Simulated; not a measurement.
# The cost of calculations on C3H6OSi

C3H6OSi has 11 atoms, and is taken here with a charge of −1 and with spin multiplicity 2. A run at the HSE06-D4/cc-pVDZ level (104 basis functions) took 1.9 s, on 4 threads of an Intel Xeon Platinum 8488C (Sapphire Rapids).

Neighbour distances include: Si–C 1.87 Å, C–O 1.20 Å, C–C 1.34 to 1.49 Å, Si–H 1.48 to 1.49 Å. Single points with forces, computed with an electronic-structure code. Settings: unrestricted. Hardware for each run: 4 threads of an Intel Xeon Platinum 8488C (Sapphire Rapids).

| Method | Basis | Energy (hartree) | Wall time |
| --- | --- | --- | --- |
| wPBEh | def2-SVP (104 functions) | −482.04927 | 1.9 s |
| HSE06-D4 | cc-pVDZ (104 functions) | −482.24709 | 1.9 s |

No cost ratio is given, since the runs differ in settings.

The HSE06-D4/cc-pVDZ run was launched with `dft run in.yaml --threads 4 --pin off --events-out ev --progress --plain --max-ram 10444MiB`.

Each time is the wall time of a single run on a host shared with other jobs, which makes it rough. The times of the program are those of a development build of December 2026. Unless noted, its times include a search for a lower state from other starts. Results belong to these settings; their convergence is not shown here.
